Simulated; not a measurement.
# The cost of calculations on CaSiH4O

CaSiH4O (SMILES [SiH3][O][CaH]) has 7 atoms, and is taken here as neutral and with spin multiplicity 1. A run at the CCSD(T)/def2-TZVPP level (165 basis functions) finished in 38 s, on 2 threads of an Arm Neoverse V1. Every run below took under a minute.

Neighbour distances: Ca–O 2.04 Å, Si–O 1.64 Å, Ca–H 2.04 Å, Si–H 1.50 Å. Single points, run with an electronic-structure code. Each one ran with 2 threads of an Arm Neoverse V1.
- PBE0 (def2-TZVPD, 155 functions; also forces): 3.9 s; energy −1044.42818 hartree, HOMO–LUMO gap 4.51 eV, dipole 3.60 D
- CCSD(T) (def2-TZVPP, 165 functions; 11 frozen orbitals): 38 s; energy −1043.64546 hartree, correlation energy −0.64493 hartree

No cost ratio is given, since the runs differ in settings.

The CCSD(T)/def2-TZVPP run was launched with `dft run input.yaml --threads 2 --pin off --max-ram 4350MiB --events-out events.jsonl --progress --plain --runs-dir runs`.

Each time is the wall time of a single run on a host shared with other jobs, which makes it rough. The times of the program are those of a development build of December 2026. Unless noted, its times include a search for a lower state from other starts. The results hold for the settings shown, and need not be converged.
